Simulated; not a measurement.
# Timings for K2Ru4Al: PBE and r²SCAN

The system is a crystal of composition K2Ru4Al. A run at the r²SCAN level (7 atoms, 12×12×4 k mesh) took 64 s, on 1 thread of an Arm Neoverse V1. Every run below took under five minutes.

Cell: 7 atoms, space group P6/mmm, edges of 4.468, 4.468 and 8.466 Å, angles of 90°, 90° and 120°, 20.91 Å³ per atom. Single points with forces and stress, run with an electronic-structure code. Settings: no spin polarisation. Hardware for each run: 1 thread of an Arm Neoverse V1.
- PBE (plane waves to 420 eV with PAW; 6×6×4 mesh): 11 s; no gap, pressure 0.1 GPa, largest force 0.113 eV/Å
- r²SCAN (plane waves to 500 eV with PAW; 12×12×4 mesh): 64 s; no gap, pressure −2.6 GPa, largest force 0.263 eV/Å

No ratio is drawn from the two times, since the runs differ in settings.

The r²SCAN run was launched with `dft run input.yaml --threads 1 --pin off --max-ram 2560MiB --backend cpu --events-out ev --progress --plain --runs-dir out`.

Each time is the wall time of a single run on a shared host, where other jobs can slow it. The times of the program are those of a development build of December 2026. Results belong to these settings; their convergence is not shown here.
